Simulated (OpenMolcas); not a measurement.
# AlClF: results and run times by method

AlClF has 3 atoms, and is taken here with a charge of +1 and with spin multiplicity 1. A run at the CISD/STO-3G level (23 basis functions) needed 1.9 s in OpenMolcas, on 1 thread of an Arm Neoverse V1. Every run below took under ten seconds.

Neighbour distances: Al–Cl 2.05 Å, Al–F 1.66 Å. Single points, run with OpenMolcas 26.06. Settings: STO-3G (23 functions). Each run used 1 thread of an Arm Neoverse V1.

| Method | Energy (hartree) | Correlation energy (hartree) | HOMO–LUMO gap (eV) | Wall time | Notes |
| --- | --- | --- | --- | --- | --- |
| PBE | −792.50124 | – | 3.00 | 4.8 s |  |
| SVWN5 | −789.69793 | – | 2.93 | 3.9 s |  |
| r²SCAN | −792.88670 | – | 3.47 | 5.4 s |  |
| HF | −791.51197 | – | 12.77 | 1.7 s |  |
| B3LYP | −792.92982 | – | 4.89 | 4.8 s |  |
| M06-2X | −792.96939 | – | 7.74 | 4.8 s |  |
| PBE0 | −792.61580 | – | 5.45 | 4.5 s |  |
| B2PLYP | −792.55609 | – | – | 4.2 s | 11 frozen orbitals |
| MP2 | −791.57271 | −0.06073 | – | 1.8 s | 11 frozen orbitals |
| CISD | −791.58559 | −0.07362 | – | 1.9 s | 11 frozen orbitals |

At the same numerical settings on the same kind of machine, r²SCAN took about 1.1 times as long as PBE, PBE0 about as long and B2PLYP about 0.88 times. A ratio under one can come from fewer iterations or a quieter host. No ratio to PBE is drawn for MP2 or CISD, because of a very short run.

The CISD run was launched with `pymolcas run.inp > run.log`.

Each time is the wall time of a single run on a shared host, where other jobs can slow it. Results belong to these settings; their convergence is not shown here.
